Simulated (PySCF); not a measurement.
C7H15B at 2 levels of theory: results, times and hardware

C7H15B (SMILES CC(C)(C)BC1CC1) has 23 atoms, and is taken here as neutral and with spin multiplicity 1. An NMR calculation at the PBE0/pcSseg-1 level (211 basis functions) took 38 s in PySCF, on 1 thread of an Arm Neoverse V2.

Neighbour distances: C–C 1.47 to 1.54 Å, B–C 1.54 to 1.58 Å, C–H 1.09 to 1.10 Å, B–H 1.22 Å. NMR calculations, run with PySCF 2.14.0 (with in-house routines). Settings: pcSseg-1 (211 functions); density fitting. Hardware for each run: 1 thread of an Arm Neoverse V2.

Method   Mean C shielding (ppm)  Mean H shielding (ppm)  HOMO–LUMO gap (eV)  Wall time  Notes
PBE0     164.4                   30.00                   7.06                38 s       also field gradients
ωB97X-D  165.2                   30.15                   10.79               51 s

No ratio is drawn from the two times, since the runs differ in settings.

Times are wall-clock times, each measured once on a host shared with other jobs, which makes it rough. Results belong to these settings; their convergence is not shown here.
